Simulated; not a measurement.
# C3H8OSn at 2 levels of theory: results, times and hardware

C3H8OSn (SMILES C[CH](C)[Sn][OH]) has 13 atoms, and is taken here as neutral and with spin multiplicity 3, which need not be its ground state. A run at the B3LYP/ANO-RCC-VTZP level (300 basis functions) finished in 17 s, on 8 threads of an Arm Neoverse V1.

Neighbour distances include: Sn–O 1.99 Å, Sn–C 2.22 Å, C–C 1.52 Å, O–H 0.96 Å. Single points, computed with an electronic-structure code. Settings: ANO-RCC-VTZP (300 functions); unrestricted. Each run used 8 threads of an Arm Neoverse V1.
- B3LYP: 17 s; energy −6371.07267 hartree
- HSE06-D3(BJ): 18 s; energy −6370.44244 hartree

No cost ratio is given, because of searches for a lower state.

The B3LYP run was launched with `dft run in.yaml --threads 8 --pin off --events-out ev --progress --plain --max-ram 18278MiB`.

Each time is the wall time of a single run on a host shared with other jobs, which makes it rough. The times of the program are those of a development build of December 2026. Unless noted, its times include a search for a lower state from other starts. The results hold for the settings shown, and need not be converged.
